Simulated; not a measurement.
# Timings for Cu2I3: PBE, RPA@PBE and more

Cu2I3 has 5 atoms, and is taken here as neutral and with spin multiplicity 2. A run at the RPA@PBE/def2-TZVP level (240 basis functions) finished in 15 s, on 4 threads of an Intel Xeon 6975P-C (Granite Rapids), building on an earlier run. Every run below took under a minute.

Neighbour distances: Cu–I 2.46 to 2.52 Å, Cu–Cu 2.46 Å. Single points, computed with an electronic-structure code. Settings: unrestricted; no search from other starts. Each one ran with 4 threads of an Intel Xeon 6975P-C (Granite Rapids).

| Method | Basis | Energy (hartree) | Correlation energy (hartree) | Dipole (D) | Wall time | Notes |
| --- | --- | --- | --- | --- | --- | --- |
| LDA | def2-TZVP (240 functions) | −4167.63385 | – | – | 2.0 s | core potential; started from an earlier run |
| PBE-D4 | def2-TZVP (240 functions) | −4173.87067 | – | 1.12 | 4.1 s | core potential; started from an earlier run; also forces |
| r²SCAN-D4 | def2-TZVP (240 functions) | −4174.70693 | – | – | 9.0 s | core potential; started from an earlier run |
| HF | STO-3G (117 functions) | −23793.05279 | – | – | 33 s |  |
| HSE06-D4 | def2-TZVP (240 functions) | −4173.91916 | – | – | 10 s | core potential; started from an earlier run |
| PBE0-D4 | def2-TZVP (240 functions) | −4173.92939 | – | – | 10 s | core potential; started from an earlier run |
| B2PLYP | def2-TZVP (240 functions) | −4173.25776 | – | – | 13 s | 30 frozen orbitals; core potential; started from an earlier run |
| MP2 | def2-TZVP (240 functions) | −4170.38357 | −2.35711 | – | 13 s | 30 frozen orbitals; core potential; started from an earlier run |
| RPA@PBE | def2-TZVP (240 functions) | −4170.79109 | −2.91390 | – | 15 s | 30 frozen orbitals; core potential; started from an earlier run |

No ratio to PBE-D4/def2-TZVP is drawn for the higher levels, since the runs differ in settings. ⟨S²⟩ of the unrestricted determinant reaches 3.64, against 0.75 for a pure spin state.

The RPA@PBE/def2-TZVP run was launched with `dft run in.yaml --threads 4 --pin off --events-out ev --progress --plain --max-ram 4787MiB`.

Times are wall-clock times, each measured once on a host shared with other jobs, which makes it rough. The program was a development build of December 2026, and later builds may differ in speed. The results hold for the settings shown, and need not be converged.
